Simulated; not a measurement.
# Tl3: results and run times by method

Tl3 has 3 atoms, and is taken here with a charge of −1 and with spin multiplicity 3, which need not be its ground state. A run at the RPA@PBE/def2-TZVPD level (168 basis functions) took 9.0 s, on 4 threads of an Arm Neoverse V1, building on an earlier run.

Neighbour distances: Tl–Tl 3.08 Å. Single points, run with an electronic-structure code. Settings: def2-TZVPD (168 functions); unrestricted; no search from other starts; core potential; started from an earlier run. Hardware for each run: 4 threads of an Arm Neoverse V1.

| Method | Energy (hartree) | Correlation energy (hartree) | Wall time | Notes |
| --- | --- | --- | --- | --- |
| PBE-D4 | −517.75453 | – | 8.5 s |  |
| revPBE-D4 | −517.89684 | – | 8.5 s |  |
| r²SCAN-D4 | −517.87732 | – | 20 s |  |
| CAM-B3LYP-D4 | −517.51682 | – | 15 s |  |
| PBE0-D4 | −517.63482 | – | 13 s |  |
| ωB97M-V | −517.37667 | – | 56 s |  |
| PBE-QIDH | −516.94751 | – | 11 s | 12 frozen orbitals |
| MP2 | −515.71423 | −1.10968 | 5.5 s | 12 frozen orbitals |
| RPA@PBE | −515.94311 | −1.40064 | 9.0 s | 12 frozen orbitals |

No ratio to PBE-D4 is drawn for the higher levels, because of a start from an earlier run. The highest filled level lies above zero in at least one run, where the extra charge is then held only by the finite basis. ⟨S²⟩ of the unrestricted determinant reaches 2.86, against 2.00 for a pure spin state.

The RPA@PBE run was launched with `dft run in.yaml --threads 4 --pin off --events-out ev --progress --plain --max-ram 3916MiB`.

Times are wall-clock times, each measured once on a host shared with other jobs, which makes it rough. The program was a development build of December 2026, and later builds may differ in speed. Results belong to these settings; their convergence is not shown here.
